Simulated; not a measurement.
# How long does r²SCAN take for In3PN2?

The system is a crystal of composition In3PN2. A run at the r²SCAN level (6 atoms, 6×8×6 k mesh) took 2.8 min, on 1 thread of an Intel Xeon at 2.5 GHz (Skylake/Cascade Lake). Every run below took under ten minutes.

Cell: 6 atoms, space group Pm, edges of 5.668, 3.693 and 5.934 Å, angles of 90°, 100.9° and 90°, 20.33 Å³ per atom. Single points with forces and stress, run with an electronic-structure code. Settings: a 6×8×6 k mesh; no spin polarisation. Hardware for each run: 1 thread of an Intel Xeon at 2.5 GHz (Skylake/Cascade Lake).
- PBE (plane waves to 420 eV with PAW; also bands on a path, DOS, Bader charges, populations and fields on a grid): 7.8 min; no gap, pressure 0.0 GPa, largest force 0.008 eV/Å
- r²SCAN (plane waves to 500 eV with PAW): 2.8 min; no gap, pressure −2.7 GPa, largest force 0.170 eV/Å

No cost ratio is given, since the runs differ in settings.

The r²SCAN run was launched with `dft run input.yaml --threads 1 --pin off --max-ram 2560MiB --backend cpu --events-out ev --progress --plain --runs-dir out`.

Times are wall-clock times, each measured once on a shared host, where other jobs can slow it. The times of the program are those of a development build of December 2026. The results hold for the settings shown, and need not be converged.
